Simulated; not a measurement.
# The cost of calculations on C2H8Cl2OSi2

C2H8Cl2OSi2 (SMILES ClC[SiH2]O[SiH2]CCl) has 15 atoms, and is taken here as neutral and with spin multiplicity 1. A run at the CCSD(T)/def2-SVP level (154 basis functions) finished in 35 s, on 4 threads of an Arm Neoverse V1. Every run below took under a minute.

Neighbour distances include: C–Cl 1.81 Å, Si–O 1.67 to 1.68 Å, Si–C 1.90 Å, Si–H 1.50 Å. Single points, run with an electronic-structure code. Each run used 4 threads of an Arm Neoverse V1.
- MP2 (def2-TZVPP, 373 functions; 23 frozen orbitals): 14 s; energy −1653.54053 hartree, correlation energy −1.20325 hartree
- CCSD(T) (def2-SVP, 154 functions; 23 frozen orbitals): 35 s; energy −1652.65651 hartree, correlation energy −1.03418 hartree

No ratio is drawn from the two times, since the runs differ in settings.

Another geometry was used too. Neighbour distances include: C–Cl 1.78 Å, Si–O 1.62 to 1.63 Å, Si–C 1.91 Å, Si–H 1.46 Å. Single point, computed with an electronic-structure code. Settings: def2-SVP (154 functions); no search from other starts. r²SCAN-D4 took 2.7 s on 4 threads of an Arm Neoverse V1. Result: energy −1654.93147 hartree.

The CCSD(T)/def2-SVP run was launched with `dft run input.yaml --threads 4 --pin off --max-ram 7830MiB --events-out events.jsonl --progress --plain --runs-dir runs`.

Each time is the wall time of a single run on a shared host, where other jobs can slow it. The program was a development build of December 2026, and later builds may differ in speed. Unless noted, its times include a search for a lower state from other starts. Results belong to these settings; their convergence is not shown here.
